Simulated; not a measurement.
What r²SCAN and CCSD(T) cost for C3H10PSi

C3H10PSi (SMILES C[PH+]1CC1[SiH3]) has 15 atoms, and is taken here with a charge of +1 and with spin multiplicity 1. A run at the CCSD(T)/def2-SVP level (128 basis functions) took 23 s, on 2 threads of an Intel Xeon at 2.7 GHz. Every run below took under a minute.

Neighbour distances include: C–P 1.80 to 1.81 Å, Si–C 1.92 Å, C–C 1.54 Å, P–H 1.41 Å. Single points, computed with an electronic-structure code. Each one ran with 2 threads of an Intel Xeon at 2.7 GHz.

Method   Basis                       Energy (hartree)  Correlation energy (hartree)  Wall time  Notes
MP2      def2-TZVPP (317 functions)  −749.68853        −0.78530                      16 s       13 frozen orbitals
CCSD(T)  def2-SVP (128 functions)    −749.27948        −0.73442                      23 s       13 frozen orbitals

No ratio is drawn from the two times, since the runs differ in settings.

Another geometry was used too. Neighbour distances include: C–P 1.79 to 1.81 Å, Si–C 1.94 Å, C–C 1.54 Å, P–H 1.37 Å. Single point, computed with an electronic-structure code. Settings: def2-SVP (128 functions); no search from other starts. r²SCAN-D4 took 2.6 s on 2 threads of an Intel Xeon at 2.7 GHz. Result: energy −750.47870 hartree.

The CCSD(T)/def2-SVP run was launched with:
    dft run input.yaml --threads 2 --pin off --max-ram 4350MiB --events-out events.jsonl --progress --plain --runs-dir runs

Times are wall-clock times, each measured once on a host shared with other jobs, which makes it rough. The times of the program are those of a development build of December 2026. Unless noted, its times include a search for a lower state from other starts. The results hold for the settings shown, and need not be converged.
